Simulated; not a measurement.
# What PBE and CCSD(T) cost for CoI2

CoI2 has 3 atoms, and is taken here as neutral and with spin multiplicity 4, which need not be its ground state. A run at the CCSD(T)/def2-SVP level (83 basis functions) took 15 s, on 4 threads of an Arm Neoverse N1, building on an earlier run. Every run below took under five minutes.

Neighbour distances: Co–I 2.42 Å. Single points, computed with an electronic-structure code. Settings: unrestricted; no search from other starts; core potential; started from an earlier run. Each one ran with 4 threads of an Arm Neoverse N1.

| Method | Basis | Energy (hartree) | Correlation energy (hartree) | Wall time | Notes |
| --- | --- | --- | --- | --- | --- |
| PBE-D4 | def2-TZVP (145 functions) | −1978.05042 | – | 21 s |  |
| r²SCAN-D4 | def2-TZVP (145 functions) | −1978.52668 | – | 25 s |  |
| HF | def2-TZVP (145 functions) | −1974.86420 | – | 17 s |  |
| PBE0-D4 | def2-TZVP (145 functions) | −1978.10142 | – | 49 s |  |
| r²SCANh-D4 | def2-TZVP (145 functions) | −1978.48739 | – | 31 s |  |
| ωB97M-V | def2-TZVP (145 functions) | −1978.18724 | – | 99 s |  |
| B2PLYP | def2-TZVP (145 functions) | −1977.74611 | – | 48 s | 13 frozen orbitals |
| MP2 | def2-TZVP (145 functions) | −1976.31563 | −1.45143 | 11 s | 13 frozen orbitals |
| RPA@PBE | def2-TZVP (145 functions) | −1976.68161 | −1.99030 | 59 s | 13 frozen orbitals |
| CCSD(T) | def2-SVP (83 functions) | −1975.20604 | −0.54454 | 15 s | 13 frozen orbitals |

No ratio to PBE-D4/def2-TZVP is drawn for the higher levels, because of different settings or a start from an earlier run.

The CCSD(T)/def2-SVP run was launched with `dft run in.yaml --threads 4 --pin off --events-out ev --progress --plain --max-ram 3916MiB`.

Each time is the wall time of a single run on a host shared with other jobs, which makes it rough. The times of the program are those of a development build of December 2026. Results belong to these settings; their convergence is not shown here.
